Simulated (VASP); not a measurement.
# Timings for AcSb: PBE, HSE06 and more

The system is a crystal of composition AcSb. A run at the HSE06 level (4 atoms, 4×4×4 k mesh) took 25 min in VASP, with 4 MPI ranks on an Intel Xeon Platinum 8375C (Ice Lake).

Cell: 4 atoms, space group P4_2/mmc, edges of 5.755, 5.755 and 6.454 Å, angles of 90°, 53.44 Å³ per atom. Single points with forces and stress, computed with VASP 6.6.1. Settings: no spin polarisation.

| Method | Basis | k mesh | Gap (eV) | Pressure (GPa) | Wall time | Hardware | Notes |
| --- | --- | --- | --- | --- | --- | --- | --- |
| LDA | PAW (Ac, Sb), 500 eV | 6×6×6 | none | −1.9 | 2.8 min | 1 MPI rank, Intel Xeon |  |
| PBE | PAW (Ac, Sb), 500 eV | 6×6×6 | none | 0.0 | 3.0 min | 1 MPI rank, Intel Xeon |  |
| r²SCAN | PAW (Ac, Sb), 800 eV | 6×6×6 | none | 0.0 | 21 min | 1 MPI rank, Intel Xeon | also fields on a grid |
| HSE06 | PAW (Ac, Sb), 400 eV | 4×4×4 | none | −0.5 | 25 min | 4 MPI ranks, Intel Xeon Platinum 8375C (Ice Lake) | also fields on a grid |

No ratio to PBE is drawn for r²SCAN or HSE06, since the runs differ in hardware or settings. The times of r²SCAN and HSE06 include a first step with PBE, which took 5.8 min and 21 s.

Each step of the HSE06 run was launched with `mpirun -np 4 vasp_std > vasp.out`.

Times are wall-clock times, each measured once on a host shared with other jobs, which makes it rough. Results belong to these settings; their convergence is not shown here.
